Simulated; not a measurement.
SnSi2S: results and run times by method

SnSi2S (SMILES [Si]1=[S]2[Sn+]=[Si]12) has 4 atoms, and is taken here with a charge of +1 and with spin multiplicity 2. A run at the CCSD(T)/def2-SVP level (80 basis functions) took 22 s, on 1 thread of an Arm Neoverse V2. Every run below took under a minute.

Neighbour distances: Sn–S 2.64 Å, Sn–Si 2.67 Å, Si–S 2.21 to 2.43 Å, Si–Si 2.40 Å. Single points, run with an electronic-structure code. Settings: unrestricted; core potential. Each one ran with 1 thread of an Arm Neoverse V2.

Method   Basis                       Energy (hartree)  Correlation energy (hartree)  Wall time  Notes
MP2      def2-TZVPP (176 functions)  −1189.18428       −0.64226                      44 s       19 frozen orbitals
CCSD(T)  def2-SVP (80 functions)     −1188.60870       −0.41592                      22 s       19 frozen orbitals

No cost ratio is given, since the runs differ in settings. ⟨S²⟩ of the unrestricted determinant reaches 0.93, against 0.75 for a pure spin state.

The CCSD(T)/def2-SVP run was launched with:
    dft run input.yaml --threads 1 --pin off --max-ram 2610MiB --events-out events.jsonl --progress --plain --runs-dir runs

Times are wall-clock times, each measured once on a shared host, where other jobs can slow it. The times of the program are those of a development build of December 2026. Unless noted, its times include a search for a lower state from other starts. The results hold for the settings shown, and need not be converged.
